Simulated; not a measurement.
# C6H15InO: results and run times by method

C6H15InO has 23 atoms, and is taken here as neutral and with spin multiplicity 1. A run at the RPA@PBE/def2-TZVP level (357 basis functions) took 24 s, on 4 threads of an Arm Neoverse V1, building on an earlier run. Every run below took under a minute.

Neighbour distances include: In–O 2.03 Å, In–C 2.15 to 2.17 Å, C–O 1.41 Å, C–C 1.53 to 1.54 Å. Single points, computed with an electronic-structure code. Settings: no search from other starts. Each one ran with 4 threads of an Arm Neoverse V1.

| Method | Basis | Energy (hartree) | Correlation energy (hartree) | HOMO–LUMO gap (eV) | Dipole (D) | Wall time | Notes |
| --- | --- | --- | --- | --- | --- | --- | --- |
| PBE-D4 | def2-TZVP (357 functions) | −502.75699 | – | 4.05 | 1.91 | 8.0 s | core potential; started from an earlier run; also forces |
| r²SCAN-D4 | def2-TZVP (357 functions) | −503.04955 | – | 4.54 | – | 12 s | core potential; started from an earlier run |
| HF | STO-3G (77 functions) | −5989.94880 | – | 13.25 | – | 0.75 s |  |
| PBE0-D4 | def2-TZVP (357 functions) | −502.79680 | – | 6.17 | – | 15 s | core potential; started from an earlier run |
| r²SCANh-D4 | def2-TZVP (357 functions) | −503.02235 | – | 5.32 | – | 17 s | core potential; started from an earlier run |
| ωB97M-V | def2-TZVP (357 functions) | −502.93974 | – | 9.79 | – | 29 s | core potential; started from an earlier run |
| MP2 | def2-TZVP (357 functions) | −501.69548 | −1.56312 | – | – | 15 s | 11 frozen orbitals; core potential; started from an earlier run |
| RPA@PBE | def2-TZVP (357 functions) | −502.54481 | −2.50831 | – | – | 24 s | 11 frozen orbitals; core potential; started from an earlier run |

No ratio to PBE-D4/def2-TZVP is drawn for the higher levels, since the runs differ in settings.

The RPA@PBE/def2-TZVP run was launched with `dft run in.yaml --threads 4 --pin off --events-out ev --progress --plain --max-ram 4787MiB`.

Each time is the wall time of a single run on a host shared with other jobs, which makes it rough. The program was a development build of December 2026, and later builds may differ in speed. The results hold for the settings shown, and need not be converged.
